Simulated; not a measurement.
# How long does PBE0 take for Ga3H7O8?

Ga3H7O8 has 18 atoms, and is taken here with a charge of +1 and with spin multiplicity 2. A run at the PBE0-D4/def2-SVP level (243 basis functions) needed 44 s, on 4 threads of an Arm Neoverse V1. Every run below took under a minute.

Neighbour distances include: Ga–Ga 2.90 Å, Ga–O 1.77 to 2.04 Å, O–O 1.53 Å, Ga–H 1.55 Å. Single points, run with an electronic-structure code. Settings: def2-SVP (243 functions); unrestricted; no search from other starts. Each run used 4 threads of an Arm Neoverse V1.
- PBE-D4 (started from an earlier run): 18 s; energy −6377.77139 hartree
- revPBE-D4 (started from an earlier run): 16 s; energy −6378.67034 hartree
- PBE0-D4: 44 s; energy −6377.83643 hartree

No ratio to PBE-D4 is drawn for PBE0-D4, since the runs differ in settings.

The PBE0-D4 run was launched with `dft run in.yaml --threads 4 --pin off --events-out ev --progress --plain --max-ram 6963MiB`.

Each time is the wall time of a single run on a host shared with other jobs, which makes it rough. The times of the program are those of a development build of December 2026. The results hold for the settings shown, and need not be converged.
